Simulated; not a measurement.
# What HF and r²SCAN cost for C4H6N2S

C4H6N2S (SMILES CCc1csnn1) has 13 atoms, and is taken here as neutral and with spin multiplicity 1. A run at the r²SCAN-D4/def2-SVP level (132 basis functions) took 1.7 s, on 4 threads of an Arm Neoverse V1. Every run below took under ten seconds.

Neighbour distances include: N–S 1.66 Å, C–S 1.70 Å, N–N 1.25 Å, C–N 1.35 Å. Single points, computed with an electronic-structure code. Hardware for each run: 4 threads of an Arm Neoverse V1.

| Method | Basis | Energy (hartree) | Wall time | Notes |
| --- | --- | --- | --- | --- |
| r²SCAN-D4 | def2-SVP (132 functions) | −663.19406 | 1.7 s | no search from other starts |
| HF | STO-3G (45 functions) | −653.73329 | 0.18 s |  |

No cost ratio is given, since the runs differ in settings.

The r²SCAN-D4/def2-SVP run was launched with `dft run input.yaml --threads 4 --pin off --max-ram 7830MiB --events-out events.jsonl --progress --plain --runs-dir runs`.

Times are wall-clock times, each measured once on a host shared with other jobs, which makes it rough. The times of the program are those of a development build of December 2026. Unless noted, its times include a search for a lower state from other starts. The results hold for the settings shown, and need not be converged.
